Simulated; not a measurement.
# GaSi2H9O: results and run times by method

GaSi2H9O (SMILES [SiH3][O+]([SiH3])[GaH3-]) has 13 atoms, and is taken here as neutral and with spin multiplicity 3, which need not be its ground state. A run at the PBE0-D3(BJ)-ATM/def2-mTZVPP level (159 basis functions) needed 45 s, on 4 threads of an Arm Neoverse V1.

Neighbour distances: Ga–O 2.20 Å, Si–O 1.68 Å, Ga–H 1.57 to 1.58 Å, Si–H 1.48 Å. Single point, computed with an electronic-structure code. Settings: def2-mTZVPP (159 functions); unrestricted. PBE0-D3(BJ)-ATM took 45 s on 4 threads of an Arm Neoverse V1. Result: energy −2583.76021 hartree.

Another geometry was used too. Neighbour distances: Ga–O 2.17 Å, Si–O 1.71 Å, Ga–H 1.57 Å, Si–H 1.48 to 1.49 Å. Single point, run with an electronic-structure code. Settings: def2-SVP (127 functions); unrestricted; no search from other starts. r²SCAN-D4 took 3.3 s on 2 threads of an Intel Xeon 6975P-C (Granite Rapids). Result: energy −2583.71718 hartree.

The PBE0-D3(BJ)-ATM/def2-mTZVPP run was launched with `dft run in.yaml --threads 4 --pin off --events-out ev --progress --plain --max-ram 10444MiB`.

Each time is the wall time of a single run on a shared host, where other jobs can slow it. The times of the program are those of a development build of December 2026. Unless noted, its times include a search for a lower state from other starts. The results hold for the settings shown, and need not be converged.
